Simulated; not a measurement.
# What LDA and CCSD(T) cost for C2HAlCl2

C2HAlCl2 (SMILES C#[C][Al]([Cl])[Cl]) has 6 atoms, and is taken here as neutral and with spin multiplicity 1. A run at the CCSD(T)/def2-TZVPP level (202 basis functions) took 28 s, on 4 threads of an Arm Neoverse V2. Every run below took under a minute.

Neighbour distances: Al–Cl 2.08 Å, Al–C 1.88 Å, C–C 1.21 Å, C–H 1.07 Å. Single points, computed with an electronic-structure code. Each run used 4 threads of an Arm Neoverse V2.

| Method | Basis | Energy (hartree) | Correlation energy (hartree) | HOMO–LUMO gap (eV) | Dipole (D) | Wall time | Notes |
| --- | --- | --- | --- | --- | --- | --- | --- |
| LDA | def2-TZVPP (202 functions) | −1235.05899 | – | 4.88 | – | 0.75 s |  |
| BLYP-D4 | def2-TZVPP (202 functions) | −1239.78671 | – | 4.91 | – | 1.2 s |  |
| B97M-V | def2-TZVPP (202 functions) | −1239.50969 | – | 5.40 | – | 4.9 s |  |
| r²SCAN-D4 | def2-TZVPP (202 functions) | −1239.66948 | – | 5.47 | 1.87 | 2.8 s | also forces |
| HSE06-D4 | def2-TZVPP (202 functions) | −1239.26373 | – | 6.23 | – | 1.9 s |  |
| PBE0-D4 | def2-TZVPP (202 functions) | −1239.28949 | – | 7.01 | – | 1.7 s |  |
| r²SCAN0-D4 | def2-TZVPP (202 functions) | −1239.64800 | – | 7.33 | – | 3.0 s |  |
| PBE-QIDH | def2-TZVPP (202 functions) | −1239.02016 | – | – | – | 2.7 s | 17 frozen orbitals |
| MP2 | def2-QZVPP (354 functions) | −1238.24343 | −0.79954 | – | – | 7.0 s | 17 frozen orbitals |
| RPA@PBE | def2-TZVPP (202 functions) | −1238.54898 | −1.19148 | – | – | 2.1 s | 17 frozen orbitals |
| CCSD(T) | def2-TZVPP (202 functions) | −1238.22114 | −0.81242 | – | – | 28 s | 17 frozen orbitals |

On like hardware and at like settings, PBE-QIDH/def2-TZVPP took about 2.2 times as long as BLYP-D4/def2-TZVPP, RPA@PBE/def2-TZVPP about 1.7 times and CCSD(T)/def2-TZVPP about 22 times. No ratio to BLYP-D4/def2-TZVPP is drawn for r²SCAN-D4/def2-TZVPP or MP2/def2-QZVPP, since the runs differ in settings.

The CCSD(T)/def2-TZVPP run was launched with `dft run in.yaml --threads 4 --pin off --events-out ev --progress --plain --max-ram 10444MiB`.

Each time is the wall time of a single run on a host shared with other jobs, which makes it rough. The times of the program are those of a development build of December 2026. Unless noted, its times include a search for a lower state from other starts. The results hold for the settings shown, and need not be converged.
